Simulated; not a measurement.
The cost of calculations on CsMoPO6

The system is a periodic cell of composition CsMoPO6. A run at the r²SCAN level (36 atoms, 4×4×4 k mesh) took 2.2 min, on 4 threads of an Intel Xeon Platinum 8375C (Ice Lake). Every run below took under five minutes.

Starting cell: 36 atoms, space group Fddd, edges of 10.197, 9.714 and 8.354 Å, angles of 68.2°, 62.2° and 49.5°, 15.39 Å³ per atom. Relaxation of the atoms, run with an electronic-structure code. Further output: populations and field gradients. Settings: plane waves to 420 eV with PAW; a 4×4×4 k mesh; no spin polarisation. PBE took 3.8 min on 4 threads of an Intel Xeon Platinum 8375C (Ice Lake). Result: gap 2.77 eV.

Cell: 36 atoms, space group Fddd, edges of 10.197, 9.714 and 8.354 Å, angles of 68.2°, 62.2° and 49.5°, 15.39 Å³ per atom. Single point with forces, stress, populations and field gradients, run with an electronic-structure code. Settings: plane waves to 500 eV with PAW; a 4×4×4 k mesh; no spin polarisation. r²SCAN took 2.2 min on 4 threads of an Intel Xeon Platinum 8375C (Ice Lake). Result: gap 3.12 eV, pressure −0.9 GPa, largest force 0.641 eV/Å.

The forces show that the atoms are well away from equilibrium.

The r²SCAN run was launched with:
    dft run input.yaml --threads 4 --pin off --max-ram 8192MiB --backend cpu --events-out ev --progress --plain --runs-dir out

Each time is the wall time of a single run on a shared host, where other jobs can slow it. The times of the program are those of a development build of December 2026. Gaps are read on the k mesh, which can miss the band edges. The results hold for the settings shown, and need not be converged.
